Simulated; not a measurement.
Timings for Ga48CN47: PBE, HSE06 and more

The system is a supercell of composition Ga48CN47. A run at the HSE06 level (96 atoms, 1×1×1 shifted k mesh) needed 88 s, on one NVIDIA H100 GPU and 4 threads of an AMD EPYC 7R13 (Zen 3), building on an earlier run.

Cell: 96 atoms, edges of 11.150, 11.150 and 10.487 Å, angles of 90°, 90° and 120°, 11.76 Å³ per atom. Single points with forces, run with an electronic-structure code. Settings: spin-polarised; total moment held. Hardware for each run: one NVIDIA H100 GPU and 4 threads of an AMD EPYC 7R13 (Zen 3).

Method  Basis                         k mesh         Gap (eV)  Largest force (eV/Å)  Net moment (μB)  Wall time  Notes
PBE     PAW (an earlier set), 420 eV  2×2×2 shifted  0.01      0.244                 1.00             33 s       started from an earlier run; also populations, field gradients and analysis of states
r²SCAN  PAW (an earlier set), 500 eV  1×1×1 shifted  0.43      0.324                 1.00             6.4 s
HSE06   PAW (an earlier set), 420 eV  1×1×1 shifted  1.03      0.710                 1.00             88 s       started from an earlier run; also populations, field gradients and analysis of states

No ratio to PBE is drawn for r²SCAN or HSE06, since the runs differ in settings. At one k point in this cell, the results of HSE06 may be off.

Another structure of this composition, at the start: 96 atoms, edges of 9.548, 11.025 and 10.371 Å, angles of 90°, 11.37 Å³ per atom. Relaxation of the atoms, run with an electronic-structure code. Further output: populations and analysis of states. Settings: plane waves to 420 eV with PAW; a 1×1×1 shifted k mesh; spin-polarised; symmetry off. HSE06 took 2.2 min on one NVIDIA H100 GPU and 11 threads of an AMD EPYC 7R13 (Zen 3). Result: gap 1.23 eV, net moment 1.00 μB.

The HSE06 (relaxation) run was launched with:
    dft run in.yaml --threads 11 --pin off --max-ram 161500MiB --runs-dir r --events-out ev --progress --plain --backend cuda --devices 0, --max-vram 75GiB

Each time is the wall time of a single run on a host shared with other jobs, which makes it rough. Other jobs may have used the GPU too. The times of the program are those of a development build of December 2026. With spin, its times can include a search for a lower state. Gaps lie between the cell's highest filled and lowest empty level on the k mesh. Results belong to these settings; their convergence is not shown here.
